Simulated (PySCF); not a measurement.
# C5H11 at 3 levels of theory: results, times and hardware

C5H11 (SMILES [CH2]CCCC) has 16 atoms, and is taken here as neutral and with spin multiplicity 2. A run at the PBE0-D3(BJ)/def2-TZVP level (221 basis functions) finished in 32 s in PySCF, on 1 thread of an Arm Neoverse N1.

Neighbour distances: C–C 1.49 to 1.54 Å, C–H 1.09 to 1.10 Å. Single points, computed with PySCF 2.14.0 (with in-house routines). Settings: def2-TZVP (221 functions); unrestricted; density fitting. Each run used 1 thread of an Arm Neoverse N1.

| Method | Energy (hartree) | Dipole (D) | Wall time |
| --- | --- | --- | --- |
| BLYP-D3(BJ) | −197.06071 | 0.46 | 39 s |
| M06-2X | −197.05457 | 0.37 | 77 s |
| PBE0-D3(BJ) | −196.92534 | 0.39 | 32 s |

With matching settings and hardware, PBE0-D3(BJ) took about 0.81 times as long as BLYP-D3(BJ). A ratio under one can come from fewer iterations or a quieter host. No ratio to BLYP-D3(BJ) is drawn for M06-2X, since the runs differ in settings.

Times are wall-clock times, each measured once on a host shared with other jobs, which makes it rough. The results hold for the settings shown, and need not be converged.
